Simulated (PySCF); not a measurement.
# NbHSF4 at 9 levels of theory: results, times and hardware

NbHSF4 has 7 atoms, and is taken here as neutral and with spin multiplicity 1. A run at the CCSD(T)/def2-SVP level (110 basis functions) took 1.9 min in PySCF, on 2 threads of an Intel Xeon 6975P-C (Granite Rapids). Every run below took under five minutes.

Neighbour distances: Nb–S 2.36 Å, Nb–F 1.84 to 1.87 Å, S–H 1.34 Å. Single points, run with PySCF 2.14.0. Settings: density fitting; core potential. Each one ran with 2 threads of an Intel Xeon 6975P-C (Granite Rapids).

| Method | Basis | Energy (hartree) | Correlation energy (hartree) | HOMO–LUMO gap (eV) | Dipole (D) | Wall time | Notes |
| --- | --- | --- | --- | --- | --- | --- | --- |
| PBE-D4 | def2-TZVPP (236 functions) | −855.14723 | – | 3.10 | 0.82 | 18 s |  |
| SVWN5 | def2-TZVPP (236 functions) | −851.68204 | – | 3.03 | 0.93 | 13 s |  |
| r²SCAN-D4 | def2-TZVPP (236 functions) | −855.50957 | – | 3.47 | 0.87 | 26 s |  |
| B3LYP-D4 | def2-TZVPP (236 functions) | −855.69490 | – | 4.68 | 0.93 | 13 s |  |
| PBE0-D4 | def2-TZVPP (236 functions) | −855.11706 | – | 5.16 | 0.92 | 12 s |  |
| ωB97M-V | def2-TZVPP (236 functions) | −855.43750 | – | 9.56 | 0.85 | 59 s |  |
| B2PLYP | def2-TZVPP (236 functions) | −855.23093 | – | – | – | 13 s | 9 frozen orbitals |
| MP2 | def2-TZVPP (236 functions) | −854.35197 | −1.64619 | – | – | 4.2 s | 9 frozen orbitals |
| CCSD(T) | def2-SVP (110 functions) | −853.27965 | −1.24862 | – | – | 1.9 min | 9 frozen orbitals |

On like hardware and at like settings, ωB97M-V/def2-TZVPP took about 3.3 times as long as PBE-D4/def2-TZVPP, B2PLYP/def2-TZVPP about 0.73 times and MP2/def2-TZVPP about 0.24 times. A ratio under one can come from fewer iterations or a quieter host. No ratio to PBE-D4/def2-TZVPP is drawn for CCSD(T)/def2-SVP, since the runs differ in settings.

The CCSD(T)/def2-SVP run was launched with `python input.py`.

Each time is the wall time of a single run on a host shared with other jobs, which makes it rough. The results hold for the settings shown, and need not be converged.
